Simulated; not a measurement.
How long does r²SCAN take for PN2H?

The system is a periodic cell of composition PN2H. A relaxation of cell and atoms at the r²SCAN level (8 atoms, 6×6×6 k mesh) took 75 s, on 1 thread of an Intel Xeon 6975P-C (Granite Rapids). Every run below took under five minutes.

Starting cell: 8 atoms, edges of 4.892, 4.892 and 4.785 Å, angles of 119.3°, 119.3° and 58.9°, 10.14 Å³ per atom. Relaxations of cell and atoms, computed with an electronic-structure code. Settings: a 6×6×6 k mesh; no spin polarisation.

Method  Basis        Relaxed volume (Å³/atom)  Gap (eV)  Wall time  Hardware
PBE     PAW, 420 eV  10.18                     4.67      72 s       1 thread, Arm Neoverse V1
r²SCAN  PAW, 500 eV  9.81                      5.22      75 s       1 thread, Intel Xeon 6975P-C (Granite Rapids)

No cost ratio is given, since the runs differ in hardware and settings.

The r²SCAN run was launched with:
    dft run input.yaml --threads 1 --pin off --max-ram 2560MiB --backend cpu --events-out ev --progress --plain --runs-dir out

Times are wall-clock times, each measured once on a shared host, where other jobs can slow it. The program was a development build of December 2026, and later builds may differ in speed. Gaps are read on the k mesh, which can miss the band edges. The results hold for the settings shown, and need not be converged.
